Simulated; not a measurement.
# AlSnSiH4: results and run times by method

AlSnSiH4 (SMILES [AlH3-][Si+]=[SnH]) has 7 atoms, and is taken here as neutral and with spin multiplicity 2. A run at the r²SCAN-D4/def2-SVP level (82 basis functions) needed 4.5 s, on 1 thread of an Intel Xeon Platinum 8488C (Sapphire Rapids). Every run below took under a minute.

Neighbour distances: Sn–Si 2.58 Å, Al–Si 2.51 Å, Sn–H 1.82 Å, Al–H 1.57 to 1.64 Å. Single points, computed with an electronic-structure code. Settings: unrestricted. Each one ran with 1 thread of an Intel Xeon Platinum 8488C (Sapphire Rapids).

| Method | Basis | Energy (hartree) | Wall time | Notes |
| --- | --- | --- | --- | --- |
| r²SCAN-D4 | def2-SVP (82 functions) | −748.37298 | 4.5 s | no search from other starts; core potential |
| HF | STO-3G (49 functions) | −6490.07097 | 11 s |  |

No ratio is drawn from the two times, since the runs differ in settings. ⟨S²⟩ of the unrestricted determinant reaches 1.01, against 0.75 for a pure spin state.

The r²SCAN-D4/def2-SVP run was launched with `dft run input.yaml --threads 1 --pin off --max-ram 2610MiB --events-out events.jsonl --progress --plain --runs-dir runs`.

Each time is the wall time of a single run on a shared host, where other jobs can slow it. The times of the program are those of a development build of December 2026. Unless noted, its times include a search for a lower state from other starts. Results belong to these settings; their convergence is not shown here.
